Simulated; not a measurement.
# What PBE and HSE06 cost for YSi11HO24

The system is a supercell of composition YSi11HO24 with a charge of +1 per cell. A run at the HSE06 level (37 atoms, 1×1×1 shifted k mesh) finished in 77 s, on 8 threads of an Arm Neoverse V2, building on an earlier run.

Cell: 37 atoms, edges of 7.454, 7.454 and 10.042 Å, angles of 70.3°, 70.3° and 71.4°, 13.00 Å³ per atom. Single points with forces, computed with an electronic-structure code. Settings: a 1×1×1 shifted k mesh; spin-polarised; total moment held. Hardware for each run: 8 threads of an Arm Neoverse V2.

| Method | Basis | Gap (eV) | Largest force (eV/Å) | Net moment (μB) | Wall time | Notes |
| --- | --- | --- | --- | --- | --- | --- |
| LDA | PAW (an earlier set), 420 eV | 0.12 | 0.595 | 1.00 | 7.6 s |  |
| PBE | PAW (an earlier set), 550 eV | 0.14 | 0.020 | 1.00 | 8.7 s |  |
| r²SCAN | PAW (an earlier set), 500 eV | 0.21 | 0.450 | 1.00 | 15 s |  |
| HSE06 | PAW (an earlier set), 420 eV | 0.93 | 1.527 | 1.00 | 77 s | started from an earlier run; also populations, field gradients and analysis of states |

No ratio to PBE is drawn for r²SCAN or HSE06, since the runs differ in settings. The gap is 0.81 eV wider with HSE06 than with LDA. At one k point in this cell, the results of HSE06 may be off.

The HSE06 run was launched with `dft run input.yaml --threads 8 --pin off --max-ram 19783MiB --backend cpu --events-out ev --progress --plain --runs-dir out`.

Each time is the wall time of a single run on a host shared with other jobs, which makes it rough. The program was a development build of December 2026, and later builds may differ in speed. With spin, its times can include a search for a lower state. Gaps lie between the cell's highest filled and lowest empty level on the k mesh. The 1×1×1 mesh is coarse, and a denser one would cost more. Results belong to these settings; their convergence is not shown here.
